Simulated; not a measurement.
# Timings for C9H21AlO: PBE, CCSD(T) and more

C9H21AlO has 32 atoms, and is taken here as neutral and with spin multiplicity 1. A run at the CCSD(T)/def2-TZVP level (458 basis functions) finished in 40 s, on one NVIDIA H100 GPU and 4 threads of an AMD EPYC 7R13 (Zen 3). Every run below took under a minute.

Neighbour distances include: Al–O 1.71 Å, Al–C 1.96 to 1.98 Å, C–O 1.38 Å, C–C 1.52 to 1.54 Å. Single points, computed with an electronic-structure code. Each one ran with one NVIDIA H100 GPU and 4 threads of an AMD EPYC 7R13 (Zen 3).

| Method | Basis | Energy (hartree) | Dipole (D) | Wall time | Notes |
| --- | --- | --- | --- | --- | --- |
| LDA | def2-TZVPP | −668.51135 | 1.09 | 5.1 s | also forces |
| PBE-D4 | def2-TZVPP | −672.78236 | 1.05 | 4.7 s | also forces |
| B97M-V | def2-TZVPP | −673.42328 | 1.07 | 6.3 s | also forces |
| r²SCAN-D4 | def2-TZVPP | −673.20692 | 1.07 | 5.3 s | also forces |
| B3LYP-D4 | def2-TZVPP | −673.57501 | 1.09 | 4.3 s | also forces |
| PBE0-D4 | def2-TZVPP | −672.87232 | 1.10 | 4.9 s | also forces |
| ωB97M-V | def2-TZVPP | −673.24114 | 1.10 | 7.5 s | also forces |
| PBE-QIDH | def2-TZVPP | −672.70835 | – | 5.9 s |  |
| MP2 | def2-TZVPP | −671.95000 | – | 4.8 s |  |
| CCSD(T) | def2-TZVP (458 functions) | −672.07853 | – | 40 s |  |

No ratio to PBE-D4/def2-TZVPP is drawn for the higher levels, because of different settings or a GPU on a shared host.

Times are wall-clock times, each measured once on a host shared with other jobs, which makes it rough. Other jobs may have used the GPU too. The program was a development build of December 2026, and later builds may differ in speed. Unless noted, its times include a search for a lower state from other starts. Results belong to these settings; their convergence is not shown here.
